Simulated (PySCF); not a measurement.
# The cost of calculations on CH3O

CH3O has 5 atoms, and is taken here with a charge of −1 and with spin multiplicity 3, which need not be its ground state. A run at the PBE0-D3(BJ)/ma-def2-TZVP level (88 basis functions) finished in 2.6 s in PySCF, on 1 thread of an Intel Xeon Platinum 8375C (Ice Lake). Every run below took under ten seconds.

Neighbour distances: C–O 1.35 Å, O–H 0.96 Å, C–H 1.09 Å. Single points, run with PySCF 2.14.0 (with in-house routines). Settings: ma-def2-TZVP (88 functions); unrestricted; density fitting. Hardware for each run: 1 thread of an Intel Xeon Platinum 8375C (Ice Lake).

| Method | Energy (hartree) | Wall time |
| --- | --- | --- |
| M06-L | −115.04197 | 8.5 s |
| M06 | −115.00013 | 6.4 s |
| PBE0-D3(BJ) | −114.95162 | 2.6 s |

At the same numerical settings on the same kind of machine, M06 took about 0.75 times as long as M06-L. A ratio under one can come from fewer iterations or a quieter host. No ratio to M06-L is drawn for PBE0-D3(BJ), since the runs differ in settings. The highest filled level lies above zero in at least one run, where the extra charge is then held only by the finite basis.

Each time is the wall time of a single run on a host shared with other jobs, which makes it rough. The results hold for the settings shown, and need not be converged.
